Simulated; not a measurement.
# The cost of calculations on GaGeSiHCl

GaGeSiHCl has 5 atoms, and is taken here with a charge of +1 and with spin multiplicity 1. A run at the r²SCAN-D4/def2-SVP level (105 basis functions) took 3.0 s, on 1 thread of an Intel Xeon 6975P-C (Granite Rapids). Every run below took under ten seconds.

Neighbour distances: Ge–Cl 2.33 Å, Ge–Si 2.50 Å, Si–Cl 2.25 Å. No bond of normal length joins GeSiCl, Ga and H, which come within 1.92 Å. Single points, run with an electronic-structure code. Each one ran with 1 thread of an Intel Xeon 6975P-C (Granite Rapids).
- r²SCAN-D4 (def2-SVP, 105 functions; no search from other starts): 3.0 s; energy −4751.05089 hartree, HOMO–LUMO gap 1.33 eV
- HF (STO-3G, 55 functions): 4.2 s; energy −4693.07943 hartree

No cost ratio is given, since the runs differ in settings.

The r²SCAN-D4/def2-SVP run was launched with `dft run input.yaml --threads 1 --pin off --max-ram 2610MiB --events-out events.jsonl --progress --plain --runs-dir runs`.

Times are wall-clock times, each measured once on a host shared with other jobs, which makes it rough. The program was a development build of December 2026, and later builds may differ in speed. Unless noted, its times include a search for a lower state from other starts. The results hold for the settings shown, and need not be converged.
